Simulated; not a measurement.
# How long does PBE0 take for C22H13CuS?

C22H13CuS has 37 atoms, and is taken here with a charge of +1 and with spin multiplicity 2. A run at the PBE0-D4/def2-TZVP level (842 basis functions) needed 11 s, on one NVIDIA H100 GPU and 2 threads of an AMD EPYC 7R13 (Zen 3). Every run below took under a minute.

Neighbour distances: Cu–S 2.13 Å, C–S 1.77 Å, C–C 1.23 to 1.42 Å, C–H 1.10 Å. Single points, run with an electronic-structure code. Settings: def2-TZVP (842 functions); unrestricted; no search from other starts; density fitting. Hardware for each run: one NVIDIA H100 GPU and 2 threads of an AMD EPYC 7R13 (Zen 3).
- PBE-D4 (started from an earlier run): 12 s; energy −2883.44033 hartree
- PBE0-D4: 11 s; energy −2883.50484 hartree
- r²SCANh-D4 (started from an earlier run): 13 s; energy −2884.29027 hartree

No ratio to PBE-D4 is drawn for PBE0-D4 or r²SCANh-D4, because of different settings or a start from an earlier run.

The PBE0-D4 run was launched with `dft run in.yaml --threads 2 --pin off --events-out ev --progress --plain --max-ram 32768MiB --backend cuda --devices 0, --max-vram 18GiB`.

Times are wall-clock times, each measured once on a host shared with other jobs, which makes it rough. Other jobs may have used the GPU too. The times of the program are those of a development build of December 2026. The results hold for the settings shown, and need not be converged.
